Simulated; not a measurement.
# B6H: results and run times by method

B6H has 7 atoms, and is taken here with a charge of +1 and with spin multiplicity 1. A run at the CCSD(T)/def2-TZVPP level (200 basis functions) finished in 26 s, on 4 threads of an Arm Neoverse V2, building on an earlier run.

Neighbour distances: B–B 1.56 to 2.05 Å, B–H 1.19 Å. Single points, computed with an electronic-structure code. Settings: no search from other starts. Hardware for each run: 4 threads of an Arm Neoverse V2.

| Method | Basis | Energy (hartree) | Correlation energy (hartree) | HOMO–LUMO gap (eV) | Wall time | Notes |
| --- | --- | --- | --- | --- | --- | --- |
| LDA | def2-TZVP (192 functions) | −147.52209 | – | 1.39 | 0.75 s | started from an earlier run |
| PBE-D4 | def2-TZVP (192 functions) | −148.96452 | – | 1.48 | 1.2 s | started from an earlier run |
| r²SCAN-D4 | def2-TZVP (192 functions) | −149.09578 | – | 1.77 | 2.4 s | started from an earlier run |
| HF | def2-TZVP (192 functions) | −148.17199 | – | 8.30 | 0.70 s | started from an earlier run |
| HSE06-D4 | def2-TZVP (192 functions) | −148.97137 | – | 2.42 | 1.7 s | started from an earlier run |
| LC-ωPBE | def2-TZVP (192 functions) | −148.99765 | – | 7.55 | 1.6 s | started from an earlier run |
| r²SCAN0-D4 | def2-TZVP (192 functions) | −149.07714 | – | 3.32 | 2.5 s | started from an earlier run |
| B2GP-PLYP | STO-3G (31 functions) | −146.99795 | – | – | 0.61 s | 6 frozen orbitals |
| MP2 | def2-TZVP (192 functions) | −148.70508 | −0.53309 | – | 1.8 s | 6 frozen orbitals; started from an earlier run |
| RPA@PBE | def2-TZVP (192 functions) | −149.04261 | −0.91767 | – | 2.6 s | 6 frozen orbitals; started from an earlier run |
| CCSD(T) | def2-TZVPP (200 functions) | −148.77284 | −0.60069 | – | 26 s | 6 frozen orbitals; started from an earlier run |

No ratio to PBE-D4/def2-TZVP is drawn for the higher levels, because of different settings or a start from an earlier run.

The CCSD(T)/def2-TZVPP run was launched with `dft run in.yaml --threads 4 --pin off --events-out ev --progress --plain --max-ram 3916MiB`.

Each time is the wall time of a single run on a host shared with other jobs, which makes it rough. The program was a development build of December 2026, and later builds may differ in speed. Results belong to these settings; their convergence is not shown here.
